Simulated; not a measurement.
# Timings for C2H8FNOSi2: PBE, CCSD(T) and more

C2H8FNOSi2 (SMILES C=C[Si](N)(F)O[SiH3]) has 15 atoms, and is taken here as neutral and with spin multiplicity 1. A run at the CCSD(T)/def2-TZVPP level (351 basis functions) finished in 9.5 s, on one NVIDIA H100 GPU and 2 threads of an AMD EPYC 7R13 (Zen 3). Every run below took under ten seconds.

Neighbour distances include: Si–F 1.60 Å, Si–O 1.63 Å, Si–N 1.69 Å, Si–C 1.84 Å. Single points, run with an electronic-structure code. Each one ran with one NVIDIA H100 GPU and 2 threads of an AMD EPYC 7R13 (Zen 3).

| Method | Basis | Energy (hartree) | Correlation energy (hartree) | HOMO–LUMO gap (eV) | Dipole (D) | Wall time | Notes |
| --- | --- | --- | --- | --- | --- | --- | --- |
| PBE-D4 | def2-TZVPP (351 functions) | −889.51875 | – | 4.70 | 1.87 | 2.8 s | also forces |
| r²SCAN-D4 | def2-TZVPP (351 functions) | −889.96490 | – | 5.24 | 1.90 | 3.5 s | also forces |
| B3LYP-D4 | def2-TZVPP (351 functions) | −890.24178 | – | 6.73 | 1.89 | 3.1 s | also forces |
| PBE0-D4 | def2-TZVPP (351 functions) | −889.59390 | – | 7.22 | – | 2.3 s |  |
| ωB97X-V | def2-TZVPP (351 functions) | −889.97988 | – | 11.98 | – | 3.5 s |  |
| B2PLYP | def2-TZVPP (351 functions) | −889.71816 | – | – | – | 3.1 s | 15 frozen orbitals |
| MP2 | def2-QZVPP (665 functions) | −888.76043 | −1.35145 | – | – | 4.7 s | 15 frozen orbitals |
| CCSD(T) | def2-TZVPP (351 functions) | −888.72697 | −1.35219 | – | – | 9.5 s | 15 frozen orbitals |

No ratio to PBE-D4/def2-TZVPP is drawn for the higher levels, because of different settings or a GPU on a shared host.

The CCSD(T)/def2-TZVPP run was launched with `dft run in.yaml --threads 2 --pin off --events-out ev --progress --plain --max-ram 22528MiB --backend cuda --devices 0, --max-vram 18GiB`.

Each time is the wall time of a single run on a shared host, where other jobs can slow it. Other jobs may have used the GPU too. The program was a development build of December 2026, and later builds may differ in speed. Unless noted, its times include a search for a lower state from other starts. The results hold for the settings shown, and need not be converged.
